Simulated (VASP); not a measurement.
# Timings for ErZnH: PBE and r²SCAN

The system is a crystal of composition ErZnH. A run at the r²SCAN level (3 atoms, 5×5×3 k mesh) took 8.0 min in VASP, with 1 MPI rank on an AMD EPYC (Zen 5). Every run below took under ten minutes.

Cell: 3 atoms, space group P3m1, edges of 3.929, 3.929 and 6.417 Å, angles of 90°, 90° and 120°, 28.60 Å³ per atom. Single points with forces, stress and populations, computed with VASP 6.6.1. Settings: a 5×5×3 k mesh; spin-polarised.
- PBE (plane waves to 600 eV with PAW (Er, H, Zn)): 3.4 min with 1 MPI rank on an AMD EPYC 7R43 (Zen 3); no gap, pressure −1.4 GPa, largest force 2.446 eV/Å, net moment 2.38 μB
- r²SCAN (plane waves to 800 eV with PAW (Er, H, Zn); also fields on a grid): 8.0 min with 1 MPI rank on an AMD EPYC (Zen 5); no gap, pressure −2.4 GPa, largest force 2.310 eV/Å, net moment 2.65 μB

No ratio is drawn from the two times, since the runs differ in hardware and settings. The forces show that the atoms are well away from equilibrium. The time of r²SCAN includes a first step with PBE, which took 2.6 min.

Each step of the r²SCAN run was launched with `mpirun -np 1 vasp_std > vasp.out`.

Times are wall-clock times, each measured once on a host shared with other jobs, which makes it rough. Some runs may not have reached the lowest state. The results hold for the settings shown, and need not be converged.
